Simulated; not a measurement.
# How long does CCSD(T) take for BHF?

BHF has 3 atoms, and is taken here as neutral and with spin multiplicity 4, which need not be its ground state. A run at the CCSD(T)/def2-QZVPP level (144 basis functions) took 10 s, on 4 threads of an Arm Neoverse V2. Every run below took under a minute.

Neighbour distances: B–F 1.30 Å, B–H 1.21 Å. Single points, run with an electronic-structure code.

| Method | Basis | Energy (hartree) | Correlation energy (hartree) | Dipole (D) | Wall time | Hardware | Notes |
| --- | --- | --- | --- | --- | --- | --- | --- |
| PBE | cc-pVDZ (33 functions) | −124.85320 | – | – | 1.1 s | 1 thread, Arm Neoverse V1 | unrestricted |
| r²SCAN | cc-pVDZ (33 functions) | −124.93796 | – | 1.82 | 1.5 s | 1 thread, Arm Neoverse V1 | unrestricted; also forces |
| HF | cc-pVDZ (33 functions) | −124.43638 | – | – | 0.18 s | 1 thread, Arm Neoverse V1 | unrestricted |
| B3LYP | cc-pVDZ (33 functions) | −124.98535 | – | – | 0.89 s | 1 thread, Arm Neoverse V1 | unrestricted |
| r²SCAN0 | cc-pVDZ (33 functions) | −124.92023 | – | – | 1.4 s | 1 thread, Arm Neoverse V1 | unrestricted |
| r²SCANh | cc-pVDZ (33 functions) | −124.93063 | – | – | 1.4 s | 1 thread, Arm Neoverse V1 | unrestricted |
| B2PLYP | cc-pVDZ (33 functions) | −124.87506 | – | – | 0.75 s | 1 thread, Arm Neoverse V1 | 2 frozen orbitals; unrestricted |
| MP2 | cc-pVDZ (33 functions) | −124.66505 | −0.23022 | – | 0.94 s | 1 thread, Arm Neoverse V1 | 2 frozen orbitals; restricted open-shell; also forces |
| RPA@PBE | cc-pVDZ (33 functions) | −124.80383 | −0.40092 | – | 1.6 s | 1 thread, Arm Neoverse V1 | 2 frozen orbitals; unrestricted |
| CCSD(T) | cc-pVDZ (33 functions) | −124.68155 | −0.24518 | – | 2.4 s | 1 thread, Arm Neoverse V1 | 2 frozen orbitals; unrestricted; also forces |
| CCSD(T) | def2-QZVPP (144 functions) | −124.84913 | −0.34685 | – | 10 s | 4 threads, Arm Neoverse V2 | 2 frozen orbitals; unrestricted |
| CCSDT | def2-mTZVP (41 functions) | −124.73100 | −0.24871 | – | 15 s | 1 thread, Arm Neoverse V1 | 2 frozen orbitals; unrestricted |
| CCSDT(Q) | cc-pVDZ (33 functions) | −124.68282 | −0.24644 | – | 16 s | 1 thread, Arm Neoverse V1 | 2 frozen orbitals; unrestricted |

No ratio to PBE/cc-pVDZ is drawn for the higher levels, because of different hardware or settings or searches for a lower state. CCSDT(Q)/cc-pVDZ lies 1.27 millihartree below CCSD(T)/cc-pVDZ.

The CCSD(T)/def2-QZVPP run was launched with `dft run in.yaml --threads 4 --pin off --events-out ev --progress --plain --max-ram 9574MiB`.

Each time is the wall time of a single run on a shared host, where other jobs can slow it. The times of the program are those of a development build of December 2026. Unless noted, its times include a search for a lower state from other starts. The results hold for the settings shown, and need not be converged.
